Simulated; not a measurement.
# Timings for C5H8O: LDA, CCSD(T) and more

C5H8O (SMILES CC1=CCCO1) has 14 atoms, and is taken here as neutral and with spin multiplicity 1. A run at the CCSD(T)/def2-TZVPP level (298 basis functions) finished in 16 min, on 4 threads of an Arm Neoverse V1.

Neighbour distances: C–O 1.36 to 1.44 Å, C–C 1.33 to 1.53 Å, C–H 1.08 to 1.10 Å. Single points, run with an electronic-structure code. Each run used 4 threads of an Arm Neoverse V1.

| Method | Basis | Energy (hartree) | Correlation energy (hartree) | HOMO–LUMO gap (eV) | Dipole (D) | Wall time | Notes |
| --- | --- | --- | --- | --- | --- | --- | --- |
| LDA | def2-TZVPP (298 functions) | −268.29052 | – | 4.71 | – | 1.7 s |  |
| revPBE-D4 | def2-TZVPP (298 functions) | −270.60444 | – | 4.80 | – | 2.7 s |  |
| B97M-V | def2-TZVPP (298 functions) | −270.63608 | – | 5.34 | – | 12 s |  |
| r²SCAN-D4 | def2-TZVPP (298 functions) | −270.49643 | – | 5.23 | 0.66 | 6.5 s | also forces |
| HSE06-D4 | def2-TZVPP (298 functions) | −270.32648 | – | 6.20 | – | 3.9 s |  |
| PBE0-D4 | def2-TZVPP (298 functions) | −270.34225 | – | 6.98 | – | 3.5 s |  |
| ωB97X-V | def2-TZVPP (298 functions) | −270.57284 | – | 11.48 | – | 9.5 s |  |
| PBE-QIDH | def2-TZVPP (298 functions) | −270.29295 | – | – | – | 8.0 s | 6 frozen orbitals |
| MP2 | def2-QZVPP (582 functions) | −270.08343 | −1.13124 | – | – | 39 s | 6 frozen orbitals |
| RPA@PBE | def2-TZVPP (298 functions) | −270.59575 | −1.71677 | – | – | 8.5 s | 6 frozen orbitals |
| CCSD(T) | def2-TZVPP (298 functions) | −270.08920 | −1.14923 | – | – | 16 min | 6 frozen orbitals |

On like hardware and at like settings, PBE-QIDH/def2-TZVPP took about 4.8 times as long as LDA/def2-TZVPP, RPA@PBE/def2-TZVPP about 5.1 times and CCSD(T)/def2-TZVPP about 600 times. No ratio to LDA/def2-TZVPP is drawn for r²SCAN-D4/def2-TZVPP or MP2/def2-QZVPP, since the runs differ in settings.

The CCSD(T)/def2-TZVPP run was launched with `dft run in.yaml --threads 4 --pin off --events-out ev --progress --plain --max-ram 10444MiB`.

Times are wall-clock times, each measured once on a shared host, where other jobs can slow it. The times of the program are those of a development build of December 2026. Unless noted, its times include a search for a lower state from other starts. The results hold for the settings shown, and need not be converged.
